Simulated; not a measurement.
# The cost of calculations on Sr3Pb5F16

The system is a periodic cell of composition Sr3Pb5F16. A run at the HSE06 level (96 atoms, 1×1×1 k mesh) needed 52 s, on one NVIDIA GB300 GPU and 8 threads of an Arm Neoverse V2. Every run below took under a minute.

Cell: 96 atoms, space group P1, edges of 11.694 Å, angles of 90°, 16.66 Å³ per atom. Single point with forces, populations and analysis of states, computed with an electronic-structure code. Settings: plane waves to 420 eV with PAW; a 1×1×1 k mesh; no spin polarisation. HSE06 took 52 s on one NVIDIA GB300 GPU and 8 threads of an Arm Neoverse V2. Result: gap 6.20 eV, largest force 0.010 eV/Å.

Starting cell: 96 atoms, space group P1, edges of 11.691 Å, angles of 90°, 16.65 Å³ per atom. Relaxation of the atoms and part of the cell, computed with an electronic-structure code. Further output: populations. Settings: plane waves to 420 eV with PAW; a 1×1×1 shifted k mesh; no spin polarisation; symmetry off. PBEsol took 10 s on one NVIDIA GB300 GPU and 8 threads of an Arm Neoverse V2. Result: relaxed volume 16.66 Å³/atom, gap 4.79 eV.

The HSE06 run was launched with `dft run in.yaml --threads 8 --pin off --max-ram 118750MiB --runs-dir r --events-out ev --progress --plain --backend cuda --devices 0,`.

Times are wall-clock times, each measured once on a host shared with other jobs, which makes it rough. Other jobs may have used the GPU too. The times of the program are those of a development build of December 2026. Gaps are read on the k mesh, which can miss the band edges. Results belong to these settings; their convergence is not shown here.
